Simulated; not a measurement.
# Ge5Se at 2 levels of theory: results, times and hardware

Ge5Se has 6 atoms, and is taken here with a charge of +1 and with spin multiplicity 2. A run at the PBE0-D4/def2-SVP level (192 basis functions) needed 19 s, on 4 threads of an Arm Neoverse V2.

Neighbour distances: Ge–Se 2.43 to 2.64 Å, Ge–Ge 2.34 to 2.93 Å. Single points, run with an electronic-structure code. Settings: def2-SVP (192 functions); unrestricted; no search from other starts. Each run used 4 threads of an Arm Neoverse V2.

| Method | Energy (hartree) | Wall time | Notes |
| --- | --- | --- | --- |
| PBE-D4 | −12782.95672 | 7.5 s | started from an earlier run |
| PBE0-D4 | −12783.26336 | 19 s |  |

No cost ratio is given, since the runs differ in settings.

The PBE0-D4 run was launched with `dft run in.yaml --threads 4 --pin off --events-out ev --progress --plain --max-ram 4787MiB`.

Times are wall-clock times, each measured once on a shared host, where other jobs can slow it. The program was a development build of December 2026, and later builds may differ in speed. Results belong to these settings; their convergence is not shown here.
